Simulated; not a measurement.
# C26H16F6: results and run times by method

C26H16F6 has 48 atoms, and is taken here with a charge of +1 and with spin multiplicity 2. A run at the PBE0-D4/def2-TZVP level (1088 basis functions) needed 16 s, on one NVIDIA H100 GPU and 2 threads of an AMD EPYC 7R13 (Zen 3). Every run below took under a minute.

Neighbour distances: C–F 1.34 to 1.35 Å, C–C 1.39 to 1.50 Å, C–H 1.09 Å. Single points, run with an electronic-structure code. Settings: def2-TZVP (1088 functions); unrestricted; no search from other starts; density fitting. Each one ran with one NVIDIA H100 GPU and 2 threads of an AMD EPYC 7R13 (Zen 3).

| Method | Energy (hartree) | Wall time | Notes |
| --- | --- | --- | --- |
| LDA | −1586.97074 | 8.5 s | started from an earlier run |
| PBE-D4 | −1598.10117 | 13 s | started from an earlier run |
| PBE0-D4 | −1598.16022 | 16 s |  |

No ratio to PBE-D4 is drawn for PBE0-D4, since the runs differ in settings.

The PBE0-D4 run was launched with `dft run in.yaml --threads 2 --pin off --events-out ev --progress --plain --max-ram 32768MiB --backend cuda --devices 0, --max-vram 18GiB`.

Each time is the wall time of a single run on a shared host, where other jobs can slow it. Other jobs may have used the GPU too. The program was a development build of December 2026, and later builds may differ in speed. Results belong to these settings; their convergence is not shown here.
